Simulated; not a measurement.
# What PBE and HSE06 cost for ZnSi11O23

The system is a supercell of composition ZnSi11O23. A run at the HSE06 level (35 atoms, 1×1×1 shifted k mesh) finished in 10 s, on 8 threads of an AMD EPYC 9R45 (Zen 5), building on an earlier run.

Cell: 35 atoms, edges of 7.454, 7.454 and 10.042 Å, angles of 70.3°, 70.3° and 71.4°, 13.75 Å³ per atom. Single points with forces, run with an electronic-structure code. Settings: a 1×1×1 shifted k mesh; no spin polarisation. Each run used 8 threads of an AMD EPYC 9R45 (Zen 5).

| Method | Basis | Gap (eV) | Largest force (eV/Å) | Wall time | Notes |
| --- | --- | --- | --- | --- | --- |
| PBE | PAW (an earlier set), 550 eV | 3.75 | 0.033 | 2.0 s |  |
| r²SCAN | PAW (an earlier set), 500 eV | 4.35 | 0.486 | 2.8 s |  |
| HSE06 | PAW (an earlier set), 420 eV | 5.61 | 0.667 | 10 s | started from an earlier run; also populations and analysis of states |

No ratio to PBE is drawn for r²SCAN or HSE06, since the runs differ in settings.

The HSE06 run was launched with `dft run input.yaml --threads 8 --pin off --max-ram 18841MiB --backend cpu --events-out ev --progress --plain --runs-dir out`.

Times are wall-clock times, each measured once on a shared host, where other jobs can slow it. The program was a development build of December 2026, and later builds may differ in speed. Gaps lie between the cell's highest filled and lowest empty level on the k mesh. The 1×1×1 mesh is coarse, and a denser one would cost more. The results hold for the settings shown, and need not be converged.
